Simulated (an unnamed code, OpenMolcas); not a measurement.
# The cost of calculations on C2H7NSi

C2H7NSi has 11 atoms, and is taken here with a charge of +1 and with spin multiplicity 2. A run at the CCSD(T)/cc-pVDZ level (95 basis functions) needed 1.9 min in the unnamed code, on 1 thread of an Arm Neoverse V2.

Neighbour distances include: Si–N 1.72 Å, Si–C 1.86 Å, C–C 1.33 Å, Si–H 1.49 Å. Single points, run with the unnamed code. Settings: cc-pVDZ (95 functions); unrestricted. Each run used 1 thread of an Arm Neoverse V2.

| Method | Energy (hartree) | Correlation energy (hartree) | Wall time | Notes |
| --- | --- | --- | --- | --- |
| PBE | −423.99263 | – | 25 s |  |
| SVWN5 | −421.94015 | – | 13 s |  |
| r²SCAN | −424.21615 | – | 49 s |  |
| HF | −422.88977 | – | 12 s |  |
| B3LYP | −424.34321 | – | 27 s |  |
| PBE0 | −424.03328 | – | 50 s |  |
| ωB97M-V | −424.21652 | – | 2.6 min |  |
| B2PLYP | −424.03683 | – | 27 s | 8 frozen orbitals |
| MP2 | −423.38413 | −0.49437 | 11 s | 8 frozen orbitals |
| RPA@PBE | −423.73958 | −0.91778 | 42 s | 8 frozen orbitals |
| CCSD(T) | −423.46593 | −0.57617 | 1.9 min | 8 frozen orbitals |

No ratio to PBE is drawn for the higher levels, because of different settings or searches for a lower state. MP2 gives 86 % of the correlation energy of CCSD(T).

The geometry is the same as above. Single points, computed with OpenMolcas 26.06. Settings: cc-pVDZ (95 functions); unrestricted. Each run used 1 thread of an Intel Xeon Platinum 8259CL (Cascade Lake).

| Method | Energy (hartree) |
| --- | --- |
| PBE | −423.99257 |
| r²SCAN | −424.21615 |
| HF | −422.88977 |
| B3LYP | −424.34321 |

The CCSD(T) run was launched with `dft run molecule.yaml --threads 1 --pin off --max-ram 3480MiB --events-out events.jsonl --progress --plain --runs-dir runs`.

Each time is the wall time of a single run on a host shared with other jobs, which makes it rough. The unnamed code was a development build of December 2026, and later builds may differ in speed. Unless noted, its times include a search for a lower state from other starts. The results hold for the settings shown, and need not be converged.
